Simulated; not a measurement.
# How long does CCSDT(Q) take for AlH2F?

AlH2F has 4 atoms, and is taken here as neutral and with spin multiplicity 3, which need not be its ground state. A run at the CCSDT(Q)/cc-pVDZ level (42 basis functions) took 18 s, on 1 thread of an Arm Neoverse V2.

Neighbour distances: Al–F 1.67 Å. No bond of normal length joins AlF, H and H, which come within 1.93 Å. Single points, computed with an electronic-structure code. Settings: unrestricted. Each one ran with 1 thread of an Arm Neoverse V2.

| Method | Basis | Energy (hartree) | Correlation energy (hartree) | Dipole (D) | Wall time | Notes |
| --- | --- | --- | --- | --- | --- | --- |
| PBE | cc-pVDZ (42 functions) | −343.11569 | – | – | 0.90 s |  |
| r²SCAN | cc-pVDZ (42 functions) | −343.28255 | – | 1.23 | 2.4 s | also forces |
| HF | cc-pVDZ (42 functions) | −342.39993 | – | – | 0.48 s |  |
| B3LYP | cc-pVDZ (42 functions) | −343.37222 | – | – | 1.1 s |  |
| CAM-B3LYP | cc-pVDZ (42 functions) | −343.32135 | – | – | 1.4 s |  |
| r²SCAN0 | cc-pVDZ (42 functions) | −343.26074 | – | – | 2.3 s |  |
| B2PLYP | cc-pVDZ (42 functions) | −343.14844 | – | – | 1.5 s | 6 frozen orbitals |
| MP2 | def2-mTZVP (47 functions) | −342.78465 | −0.33930 | – | 1.1 s | no frozen orbitals; also forces |
| RPA@PBE | cc-pVDZ (42 functions) | −342.80266 | −0.43502 | – | 1.4 s | 6 frozen orbitals |
| CCSD | cc-pVDZ (42 functions) | −342.66641 | −0.26647 | – | 1.6 s | 6 frozen orbitals |
| CCSD(T) | cc-pVDZ (42 functions) | −342.67212 | −0.27219 | – | 4.1 s | 6 frozen orbitals; also forces |
| CCSDT(Q) | cc-pVDZ (42 functions) | −342.67359 | −0.27365 | – | 18 s | 6 frozen orbitals |

No ratio to PBE/cc-pVDZ is drawn for the higher levels, because of different settings or searches for a lower state. CCSDT(Q)/cc-pVDZ lies 1.47 millihartree below CCSD(T)/cc-pVDZ.

The CCSDT(Q)/cc-pVDZ run was launched with `dft run in.yaml --threads 1 --pin off --events-out ev --progress --plain --max-ram 2393MiB`.

Times are wall-clock times, each measured once on a host shared with other jobs, which makes it rough. The times of the program are those of a development build of December 2026. Unless noted, its times include a search for a lower state from other starts. Results belong to these settings; their convergence is not shown here.
